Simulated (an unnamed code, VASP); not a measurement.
# PbH2 at 3 levels of theory: results, times and hardware

The system is a crystal of composition PbH2. A run at the r²SCAN level (6 atoms, 8×8×8 k mesh) finished in 11 s in the unnamed code, on 4 threads of an Arm Neoverse N1.

Cell: 6 atoms, space group I4_1/amd, edges of 6.801 Å, angles of 143.3°, 143.3° and 52.8°, 18.59 Å³ per atom. Single points with forces, stress and bands on a path, computed with the unnamed code. Settings: an 8×8×8 k mesh; no spin polarisation. Hardware for each run: 4 threads of an Arm Neoverse N1.

| Method | Basis | Gap (eV) | Pressure (GPa) | Wall time |
| --- | --- | --- | --- | --- |
| PBE | PAW, 420 eV | none | 0.9 | 7.1 s |
| r²SCAN | PAW, 500 eV | none | 0.0 | 11 s |

No ratio is drawn from the two times, since the runs differ in settings.

Starting cell: 6 atoms, space group I4_1/amd, edges of 6.721 Å, angles of 143.2°, 143.2° and 53°, 18.04 Å³ per atom. Relaxation of cell and atoms, run with VASP 6.6.1. Settings: plane waves to 600 eV with PAW (H, Pb_d); an 8×8×8 k mesh; no spin polarisation; r²SCAN+rVV10. Result: relaxed volume 18.29 Å³/atom, no gap.

r²SCAN+rVV10 includes a first step with PBE.

The r²SCAN run was launched with `dft run input.yaml --threads 4 --pin off --max-ram 5529MiB --backend cpu --events-out ev --progress --plain --runs-dir out`.

Times are wall-clock times, each measured once on a shared host, where other jobs can slow it. The times of the unnamed code are those of a development build of December 2026. Results belong to these settings; their convergence is not shown here.
